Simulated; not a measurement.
# What PBE and r²SCAN cost for PtCd

The system is a crystal of composition PtCd. A relaxation of cell and atoms at the r²SCAN level (2 atoms, 6×6×6 k mesh) needed 32 s, on 1 thread of an Arm Neoverse V1. Every run below took under a minute.

Starting cell: 2 atoms, space group F-43m, edges of 3.715 Å, angles of 60°, 18.13 Å³ per atom. Relaxations of cell and atoms, run with an electronic-structure code. Settings: a 6×6×6 k mesh; no spin polarisation. Hardware for each run: 1 thread of an Arm Neoverse V1.

| Method | Basis | Relaxed volume (Å³/atom) | Gap (eV) | Wall time |
| --- | --- | --- | --- | --- |
| PBE | PAW, 420 eV | 28.76 | none | 15 s |
| r²SCAN | PAW, 500 eV | 27.62 | none | 32 s |

No ratio is drawn from the two times, since the runs differ in settings.

The r²SCAN run was launched with `dft run input.yaml --threads 1 --pin off --max-ram 3072MiB --backend cpu --events-out ev --progress --plain --runs-dir out`.

Each time is the wall time of a single run on a shared host, where other jobs can slow it. The times of the program are those of a development build of December 2026. The results hold for the settings shown, and need not be converged.
